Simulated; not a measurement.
# Timings for CuBSiF2: HF and r²SCAN

CuBSiF2 (SMILES FB=[Si+][Cu-][F]) has 5 atoms, and is taken here as neutral and with spin multiplicity 1. A run at the r²SCAN-D4/def2-SVP level (91 basis functions) needed 2.4 s, on 1 thread of an Intel Xeon 6975P-C (Granite Rapids). Every run below took under ten seconds.

Neighbour distances: Cu–Si 2.21 Å, Cu–F 1.72 Å, B–Si 1.86 Å, B–F 1.30 Å. Single points, run with an electronic-structure code. Hardware for each run: 1 thread of an Intel Xeon 6975P-C (Granite Rapids).

| Method | Basis | Energy (hartree) | Wall time | Notes |
| --- | --- | --- | --- | --- |
| r²SCAN-D4 | def2-SVP (91 functions) | −2153.86275 | 2.4 s | no search from other starts |
| HF | STO-3G (42 functions) | −2126.23912 | 1.8 s |  |

No cost ratio is given, since the runs differ in settings.

The r²SCAN-D4/def2-SVP run was launched with `dft run input.yaml --threads 1 --pin off --max-ram 2610MiB --events-out events.jsonl --progress --plain --runs-dir runs`.

Times are wall-clock times, each measured once on a shared host, where other jobs can slow it. The program was a development build of December 2026, and later builds may differ in speed. Unless noted, its times include a search for a lower state from other starts. The results hold for the settings shown, and need not be converged.
